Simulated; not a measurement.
# The cost of calculations on C8Bi

C8Bi has 9 atoms, and is taken here with a charge of +1 and with spin multiplicity 1. A run at the CCSD(T)/def2-SVP level (138 basis functions) finished in 41 s, on 4 threads of an Arm Neoverse V2, building on an earlier run. Every run below took under a minute.

Neighbour distances: C–Bi 2.21 to 2.24 Å, C–C 1.26 to 1.41 Å. Single points, computed with an electronic-structure code. Settings: no search from other starts; core potential; started from an earlier run. Each one ran with 4 threads of an Arm Neoverse V2.

| Method | Basis | Energy (hartree) | Correlation energy (hartree) | HOMO–LUMO gap (eV) | Wall time | Notes |
| --- | --- | --- | --- | --- | --- | --- |
| BLYP-D4 | def2-TZVP (298 functions) | −518.88129 | – | 1.10 | 4.0 s |  |
| PBE-D4 | def2-TZVP (298 functions) | −518.62449 | – | 1.05 | 4.6 s | also forces |
| r²SCAN-D4 | def2-TZVP (298 functions) | −518.86689 | – | 1.26 | 7.5 s |  |
| PBE0-D4 | def2-TZVP (298 functions) | −518.56575 | – | 2.61 | 8.5 s |  |
| r²SCANh-D4 | def2-TZVP (298 functions) | −518.81372 | – | 1.87 | 10 s |  |
| B2PLYP | def2-TZVP (298 functions) | −518.45900 | – | – | 13 s | 12 frozen orbitals |
| MP2 | def2-TZVP (298 functions) | −517.52375 | −1.61386 | – | 13 s | 12 frozen orbitals |
| CCSD(T) | def2-SVP (138 functions) | −516.75990 | −1.19824 | – | 41 s | 12 frozen orbitals |

No ratio to PBE-D4/def2-TZVP is drawn for the higher levels, since the runs differ in settings.

The CCSD(T)/def2-SVP run was launched with `dft run in.yaml --threads 4 --pin off --events-out ev --progress --plain --max-ram 4787MiB`.

Each time is the wall time of a single run on a host shared with other jobs, which makes it rough. The times of the program are those of a development build of December 2026. Results belong to these settings; their convergence is not shown here.
